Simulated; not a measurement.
# SrAl2Te4 at 2 levels of theory: results, times and hardware

The system is a crystal of composition SrAl2Te4. A relaxation of cell and atoms at the r²SCAN+rVV10 level (7 atoms, 6×6×4 k mesh) needed 2.9 min, on 4 threads of an Intel Xeon Platinum 8259CL (Cascade Lake).

Starting cell: 7 atoms, space group C2/m, edges of 8.424, 8.424 and 6.918 Å, angles of 112.1°, 112.1° and 28.3°, 30.64 Å³ per atom. Relaxation of cell and atoms, computed with an electronic-structure code. Further output: fields on a grid. Settings: plane waves to 500 eV with PAW; a 6×6×4 k mesh; no spin polarisation. r²SCAN+rVV10 took 2.9 min on 4 threads of an Intel Xeon Platinum 8259CL (Cascade Lake). Result: relaxed volume 31.15 Å³/atom, gap 0.87 eV.

Starting cell: 7 atoms, space group P1, edges of 8.485, 8.409 and 7.092 Å, angles of 113.8°, 112.9° and 28°, 30.94 Å³ per atom. Relaxation of cell and atoms, run with an electronic-structure code. Settings: plane waves to 420 eV with PAW; a 4×4×4 k mesh; no spin polarisation. PBEsol took 60 s on 4 threads of an Intel Xeon Platinum 8259CL (Cascade Lake). Result: relaxed volume 30.72 Å³/atom, gap 0.46 eV.

The r²SCAN+rVV10 run was launched with `dft run input.yaml --threads 4 --pin off --max-ram 4608MiB --backend cpu --events-out ev --progress --plain --runs-dir out`.

Each time is the wall time of a single run on a shared host, where other jobs can slow it. The program was a development build of December 2026, and later builds may differ in speed. Gaps are read on the k mesh, which can miss the band edges. The results hold for the settings shown, and need not be converged.
